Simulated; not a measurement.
# How long does r²SCAN take for CoP2?

The system is a crystal of composition CoP2. A relaxation of cell and atoms at the r²SCAN level (12 atoms, 8×6×8 k mesh) finished in 5.1 min, on 4 threads of an Intel Xeon at 2.7 GHz. Every run below took under ten minutes.

Starting cell: 12 atoms, space group P2_1/c, edges of 5.514, 5.520 and 5.583 Å, angles of 90°, 114.3° and 90°, 12.90 Å³ per atom. Relaxations of cell and atoms, computed with an electronic-structure code. Settings: an 8×6×8 k mesh; no spin polarisation.
- PBE (plane waves to 420 eV with PAW): 68 s on 4 threads of an Intel Xeon Platinum 8488C (Sapphire Rapids); relaxed volume 13.09 Å³/atom, gap 0.49 eV
- r²SCAN (plane waves to 500 eV with PAW): 5.1 min on 4 threads of an Intel Xeon at 2.7 GHz; relaxed volume 12.93 Å³/atom, gap 0.56 eV

No ratio is drawn from the two times, since the runs differ in hardware and settings.

The r²SCAN run was launched with `dft run input.yaml --threads 4 --pin off --max-ram 8192MiB --backend cpu --events-out ev --progress --plain --runs-dir out`.

Times are wall-clock times, each measured once on a host shared with other jobs, which makes it rough. The times of the program are those of a development build of December 2026. Gaps are read on the k mesh, which can miss the band edges. The results hold for the settings shown, and need not be converged.
